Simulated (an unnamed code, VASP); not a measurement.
# How long does HSE06 take for K3HTe?

The system is a crystal of composition K3HTe. A run at the HSE06 level (5 atoms, 4×4×4 k mesh) needed 10 min in the unnamed code, on 1 thread of an Arm Neoverse V1.

Cell: 5 atoms, space group Pm-3m, edges of 5.391 Å, angles of 90°, 31.33 Å³ per atom. Single points, run with the unnamed code. Settings: a 4×4×4 k mesh; no spin polarisation. Each one ran with 1 thread of an Arm Neoverse V1.

| Method | Basis | Gap (eV) | Pressure (GPa) | Wall time | Notes |
| --- | --- | --- | --- | --- | --- |
| PBE | PAW, 420 eV | 2.99 | 0.0 | 36 s | also forces, stress, bands on a path, DOS, Bader charges, populations and fields on a grid |
| r²SCAN | PAW, 500 eV | 3.47 | – | 14 s | started from an earlier run; also analysis of states |
| HSE06 | PAW, 420 eV | 3.82 | −0.3 | 10 min | also forces, stress, bands on a path, DOS, populations and fields on a grid |

No ratio to PBE is drawn for r²SCAN or HSE06, since the runs differ in settings. The gap is 0.83 eV wider with HSE06 than with PBE.

The cell is the same as above. Single points, run with VASP 6.6.1. Settings: a 4×4×4 k mesh; no spin polarisation. Each run used 1 MPI rank on an AMD EPYC (Zen 5).

| Method | Basis | Gap (eV) | Pressure (GPa) | Notes |
| --- | --- | --- | --- | --- |
| PBE | PAW (H, K_sv, Te), 500 eV | 2.98 | 0.0 | also fields on a grid |
| r²SCAN | PAW (H, K_sv, Te), 550 eV | 3.47 | −0.5 | symmetry off |
| HSE06 | PAW (H, K_sv, Te), 400 eV | 3.84 | −0.3 | also fields on a grid |

The HSE06 (unnamed code) run was launched with `dft run input.yaml --threads 1 --pin off --max-ram 2560MiB --backend cpu --events-out ev --progress --plain --runs-dir out`.

Times are wall-clock times, each measured once on a host shared with other jobs, which makes it rough. The times of the unnamed code are those of a development build of December 2026. Gaps are read on the k mesh, which can miss the band edges. The results hold for the settings shown, and need not be converged.
